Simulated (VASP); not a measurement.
# Ti4RuC: results and run times by method

The system is a crystal of composition Ti4RuC. A run at the r²SCAN level (6 atoms, 12×12×4 k mesh) finished in 25 min in VASP, with 1 MPI rank on an AMD EPYC (Zen 5).

Cell: 6 atoms, space group P-3m1, edges of 3.021, 3.021 and 11.105 Å, angles of 90°, 90° and 120°, 14.63 Å³ per atom. Single points with forces and stress, computed with VASP 6.6.1. Settings: a 12×12×4 k mesh; no spin polarisation.

| Method | Basis | Gap (eV) | Pressure (GPa) | Largest force (eV/Å) | Wall time | Hardware |
| --- | --- | --- | --- | --- | --- | --- |
| PBE | PAW (C, Ru_pv, Ti_sv), 520 eV | none | 0.0 | 0.024 | 3.7 min | 1 MPI rank, AMD EPYC 9R45 (Zen 5) |
| r²SCAN | PAW (C, Ru_pv, Ti_sv), 660 eV | none | −1.0 | 0.124 | 25 min | 1 MPI rank, AMD EPYC (Zen 5) |

No ratio is drawn from the two times, since the runs differ in hardware and settings. The time of r²SCAN includes a first step with PBE, which took 6.0 min.

Each step of the r²SCAN run was launched with `mpirun -np 1 vasp_std > vasp.out`.

Times are wall-clock times, each measured once on a host shared with other jobs, which makes it rough. Results belong to these settings; their convergence is not shown here.
